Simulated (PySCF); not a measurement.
C9H12O: results and run times by method

C9H12O (SMILES C#CC1CC2CC2C1OC) has 22 atoms, and is taken here as neutral and with spin multiplicity 1. An NMR calculation at the PBE0/pcSseg-1 level (230 basis functions) finished in 42 s in PySCF, on 1 thread of an Arm Neoverse V1. Every run below took under a minute.

Neighbour distances: C–O 1.40 to 1.41 Å, C–C 1.20 to 1.55 Å, C–H 1.05 to 1.10 Å. NMR calculations, run with PySCF 2.14.0 (with in-house routines). Settings: pcSseg-1 (230 functions); density fitting. Each one ran with 1 thread of an Arm Neoverse V1.

Method  Mean C shielding (ppm)  Mean H shielding (ppm)  HOMO–LUMO gap (eV)  Wall time  Notes
PW91    130.3                   29.27                   6.01                38 s       continuum solvent, chloroform
PBE0    136.9                   29.49                   8.60                42 s

No cost ratio is given, since the runs differ in settings.

Each time is the wall time of a single run on a host shared with other jobs, which makes it rough. Results belong to these settings; their convergence is not shown here.
